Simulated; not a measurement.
# SnBrF: results and run times by method

The system is a crystal of composition SnBrF. A relaxation of cell and atoms at the r²SCAN+rVV10 level (6 atoms, 6×6×6 k mesh) finished in 95 s, on 2 threads of an Arm Neoverse V2. Every run below took under five minutes.

Starting cell: 6 atoms, space group R-3m, edges of 10.564 Å, angles of 22.4°, 25.12 Å³ per atom. Relaxation of cell and atoms, computed with an electronic-structure code. Settings: plane waves to 500 eV with PAW; a 6×6×6 k mesh; no spin polarisation. r²SCAN+rVV10 took 95 s on 2 threads of an Arm Neoverse V2. Result: relaxed volume 24.66 Å³/atom, gap 2.76 eV.

Starting cell: 6 atoms, space group P1, edges of 10.437, 10.464 and 10.480 Å, angles of 22.8°, 22.5° and 22.9°, 25.01 Å³ per atom. Relaxation of cell and atoms, run with an electronic-structure code. Further output: fields on a grid. Settings: plane waves to 420 eV with PAW; a 6×6×6 k mesh; no spin polarisation. PBEsol took 3.9 min on 2 threads of an Arm Neoverse V2. Result: relaxed volume 25.13 Å³/atom, gap 2.59 eV.

The r²SCAN+rVV10 run was launched with `dft run input.yaml --threads 2 --pin off --max-ram 2211MiB --backend cpu --events-out ev --progress --plain --runs-dir out`.

Each time is the wall time of a single run on a host shared with other jobs, which makes it rough. The program was a development build of December 2026, and later builds may differ in speed. Gaps are read on the k mesh, which can miss the band edges. Results belong to these settings; their convergence is not shown here.
